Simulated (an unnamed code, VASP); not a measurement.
# Ge10: results and run times by method

The system is an interface cell of composition Ge10. A relaxation of the atoms and part of the cell at the r²SCAN level (10 atoms, 9×9×2 k mesh) needed 97 s in the unnamed code, on 2 threads of an AMD EPYC 7R13 (Zen 3).

Starting cell: 10 atoms, edges of 4.012, 4.012 and 16.378 Å, angles of 90°, 90° and 120°. Relaxation of the atoms and part of the cell, run with the unnamed code. Further output: fields on a grid. Settings: plane waves to 500 eV with PAW (an earlier set); a 9×9×2 k mesh; no spin polarisation. r²SCAN took 97 s on 2 threads of an AMD EPYC 7R13 (Zen 3). Result: gap 0.24 eV.

Another structure of this composition: 10 atoms, edges of 4.074, 4.074 and 16.651 Å, angles of 90°, 90° and 120°. Single point with forces, stress and fields on a grid, computed with VASP 6.6.1. Settings: plane waves to 410 eV with PAW (Ge_d); a 9×9×2 k mesh; no spin polarisation; PBE. Result: no gap.

The r²SCAN run was launched with `dft run input.yaml --threads 2 --pin off --max-ram 32768MiB --backend cpu --events-out ev --progress --plain --runs-dir out`.

Times are wall-clock times, each measured once on a host shared with other jobs, which makes it rough. The times of the unnamed code are those of a development build of December 2026. Gaps lie between the cell's highest filled and lowest empty level on the k mesh. The results hold for the settings shown, and need not be converged.
